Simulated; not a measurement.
# The cost of calculations on NaSiH3SO

NaSiH3SO (SMILES O[SiH]=[S+][NaH-]) has 7 atoms, and is taken here as neutral and with spin multiplicity 1. A run at the r²SCAN-D4/def2-SVP level (80 basis functions) needed 1.7 s, on 2 threads of an Arm Neoverse V1. Every run below took under ten seconds.

Neighbour distances include: Si–S 1.98 Å, Na–S 2.83 Å, Si–O 1.61 Å, Si–H 1.44 Å. Single points, run with an electronic-structure code. Each one ran with 2 threads of an Arm Neoverse V1.
- r²SCAN-D4 (def2-SVP, 80 functions; no search from other starts): 1.7 s; energy −926.55621 hartree
- HF (STO-3G, 35 functions): 0.12 s; energy −914.07892 hartree

No cost ratio is given, since the runs differ in settings.

The r²SCAN-D4/def2-SVP run was launched with `dft run input.yaml --threads 2 --pin off --max-ram 4350MiB --events-out events.jsonl --progress --plain --runs-dir runs`.

Times are wall-clock times, each measured once on a shared host, where other jobs can slow it. The times of the program are those of a development build of December 2026. Unless noted, its times include a search for a lower state from other starts. The results hold for the settings shown, and need not be converged.
